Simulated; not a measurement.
What PBE and HSE06 cost for CuGa48N48

The system is a supercell of composition CuGa48N48 with a charge of −1 per cell. A run at the HSE06 level (97 atoms, 1×1×1 shifted k mesh) needed 40 s, on one NVIDIA H100 GPU and 4 threads of an AMD EPYC 7R13 (Zen 3), building on an earlier run.

Cell: 97 atoms, edges of 11.150, 11.150 and 10.487 Å, angles of 90°, 90° and 120°, 11.64 Å³ per atom. Single points with forces, run with an electronic-structure code. Settings: no spin polarisation. Hardware for each run: one NVIDIA H100 GPU and 4 threads of an AMD EPYC 7R13 (Zen 3).

Method  Basis                         k mesh         Gap (eV)  Largest force (eV/Å)  Wall time  Notes
PBE     PAW (an earlier set), 420 eV  2×2×2 shifted  0.51      0.138                 21 s       started from an earlier run; also populations and analysis of states
r²SCAN  PAW (an earlier set), 500 eV  1×1×1 shifted  0.56      0.075                 14 s
HSE06   PAW (an earlier set), 420 eV  1×1×1 shifted  0.75      0.095                 40 s       started from an earlier run; also populations and analysis of states

No ratio to PBE is drawn for r²SCAN or HSE06, since the runs differ in settings. At one k point in this cell, the results of HSE06 may be off. A busy host probably lengthened the run of r²SCAN.

Each time is the wall time of a single run on a shared host, where other jobs can slow it. Other jobs may have used the GPU too. The times of the program are those of a development build of December 2026. Gaps lie between the cell's highest filled and lowest empty level on the k mesh. Results belong to these settings; their convergence is not shown here.
